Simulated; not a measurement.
# ZnHCl2F at 2 levels of theory: results, times and hardware

ZnHCl2F has 5 atoms, and is taken here as neutral and with spin multiplicity 1. A geometry optimisation at the B3LYP-D4/def2-SVP level (86 basis functions) took 16 s, on 2 threads of an Arm Neoverse V1. Every run below took under a minute.

Neighbour distances at the start: Zn–Cl 2.10 to 2.21 Å, F–H 0.93 Å. No bond of normal length joins ZnCl2 and HF, which come within 2.57 Å. Geometry optimisation, computed with an electronic-structure code. Settings: def2-SVP (86 functions). B3LYP-D4 took 16 s on 2 threads of an Arm Neoverse V1. Result: energy −2799.80907 hartree, dipole 1.83 D.

Neighbour distances at the start: Zn–Cl 2.13 to 2.22 Å, F–H 0.91 Å. No bond of normal length joins ZnCl2 and HF, which come within 2.57 Å. Geometry optimisation, run with an electronic-structure code. Settings: def2-SVP (86 functions). HF took 12 s on 1 thread of an Intel Xeon Platinum 8488C (Sapphire Rapids). Result: energy −2796.33927 hartree, dipole 2.69 D.

The B3LYP-D4 run was launched with `dft run input.yaml --threads 2 --pin off --max-ram 3072MiB --backend cpu --events-out ev --progress --plain --runs-dir out`.

Each time is the wall time of a single run on a host shared with other jobs, which makes it rough. The program was a development build of December 2026, and later builds may differ in speed. Unless noted, its times include a search for a lower state from other starts. The results hold for the settings shown, and need not be converged.
